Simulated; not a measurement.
The cost of calculations on CH4SeSi2

CH4SeSi2 (SMILES [SiH3]C=[Si]=[Se]) has 8 atoms, and is taken here as neutral and with spin multiplicity 1. A run at the r²SCAN-D4/def2-SVP level (102 basis functions) finished in 2.3 s, on 1 thread of an Intel Xeon Platinum 8375C (Ice Lake). Every run below took under ten seconds.

Neighbour distances: Si–Se 2.10 Å, Si–C 1.76 to 1.88 Å, Si–H 1.47 Å, C–H 1.08 Å. Single points, run with an electronic-structure code. Each run used 1 thread of an Intel Xeon Platinum 8375C (Ice Lake).

Method     Basis                     Energy (hartree)  Wall time  Notes
r²SCAN-D4  def2-SVP (102 functions)  −3020.42923       2.3 s      no search from other starts
HF         STO-3G (45 functions)     −2984.39128       0.49 s

No ratio is drawn from the two times, since the runs differ in settings.

The r²SCAN-D4/def2-SVP run was launched with:
    dft run input.yaml --threads 1 --pin off --max-ram 2610MiB --events-out events.jsonl --progress --plain --runs-dir runs

Each time is the wall time of a single run on a shared host, where other jobs can slow it. The times of the program are those of a development build of December 2026. Unless noted, its times include a search for a lower state from other starts. Results belong to these settings; their convergence is not shown here.
